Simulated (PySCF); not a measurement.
# How long does CCSD(T) take for C2H3?

C2H3 (SMILES [CH-]=C) has 5 atoms, and is taken here with a charge of −1 and with spin multiplicity 1. A run at the CCSD(T)/ma-def2-TZVP level (88 basis functions) finished in 11 s in PySCF, on 1 thread of an Intel Xeon Platinum 8259CL (Cascade Lake). Every run below took under a minute.

Neighbour distances: C–C 1.36 Å, C–H 1.11 to 1.12 Å. Single points, run with PySCF 2.14.0 (with in-house routines). Settings: ma-def2-TZVP (88 functions).

| Method | Energy (hartree) | Correlation energy (hartree) | HOMO–LUMO gap (eV) | Wall time | Hardware | Notes |
| --- | --- | --- | --- | --- | --- | --- |
| BLYP-D3(BJ) | −77.92331 | – | 1.73 | 2.6 s | 1 thread, Arm Neoverse N1 | density fitting |
| PBE-D3(BJ) | −77.84516 | – | 1.77 | 2.6 s | 1 thread, Arm Neoverse N1 | density fitting |
| r²SCAN-D3(BJ) | −77.89843 | – | 2.51 | 4.6 s | 1 thread, Arm Neoverse N1 | density fitting |
| HF | −77.39146 | – | 7.43 | 0.30 s | 1 thread, Intel Xeon Platinum 8259CL (Cascade Lake) | density fitting |
| B3LYP-D3(BJ) | −77.96428 | – | 2.97 | 1.4 s | 1 thread, Arm Neoverse N1 | density fitting |
| HSE06 | −77.85510 | – | 2.63 | 2.9 s | 1 thread, Arm Neoverse N1 | density fitting |
| PBE0-D3(BJ) | −77.84925 | – | 3.30 | 1.3 s | 1 thread, Arm Neoverse N1 | density fitting |
| MP2 | −77.72717 | −0.33568 | – | 1.1 s | 1 thread, Intel Xeon Platinum 8259CL (Cascade Lake) | 2 frozen orbitals |
| CCSD(T) | −77.76567 | −0.37418 | – | 11 s | 1 thread, Intel Xeon Platinum 8259CL (Cascade Lake) | 2 frozen orbitals |

No ratio to PBE-D3(BJ) is drawn for the higher levels, because of different hardware or settings or a very short run. The highest filled level lies above zero in at least one run, where the extra charge is then held only by the finite basis. MP2 gives 90 % of the correlation energy of CCSD(T).

Each time is the wall time of a single run on a host shared with other jobs, which makes it rough. The results hold for the settings shown, and need not be converged.
